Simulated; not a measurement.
C5H9NO at 3 levels of theory: results, times and hardware

C5H9NO (SMILES CCC(C)=NC=O) has 16 atoms, and is taken here as neutral and with spin multiplicity 1. A run at the CCSD(T)/def2-SVP level (143 basis functions) finished in 68 s, on 2 threads of an Arm Neoverse V2. Every run below took under five minutes.

Neighbour distances: C–O 1.21 Å, C–N 1.27 to 1.38 Å, C–C 1.50 to 1.53 Å, C–H 1.10 to 1.12 Å. Single points, computed with an electronic-structure code. Each run used 2 threads of an Arm Neoverse V2.

Method   Basis                       Energy (hartree)  Correlation energy (hartree)  Wall time  Notes
MP2      def2-TZVPP (343 functions)  −325.27107        −1.26509                      17 s       7 frozen orbitals
CCSD(T)  def2-SVP (143 functions)    −324.76716        −1.12961                      68 s       7 frozen orbitals

No ratio is drawn from the two times, since the runs differ in settings.

Another geometry was used too. Neighbour distances: C–O 1.20 Å, C–N 1.26 to 1.34 Å, C–C 1.49 to 1.53 Å, C–H 1.09 to 1.11 Å. Single point, run with an electronic-structure code. Settings: def2-SVP (143 functions); no search from other starts. r²SCAN-D4 took 1.6 s on 4 threads of an Arm Neoverse V1. Result: energy −325.48017 hartree.

The CCSD(T)/def2-SVP run was launched with:
    dft run input.yaml --threads 2 --pin off --max-ram 5220MiB --events-out events.jsonl --progress --plain --runs-dir runs

Each time is the wall time of a single run on a shared host, where other jobs can slow it. The times of the program are those of a development build of December 2026. Unless noted, its times include a search for a lower state from other starts. The results hold for the settings shown, and need not be converged.
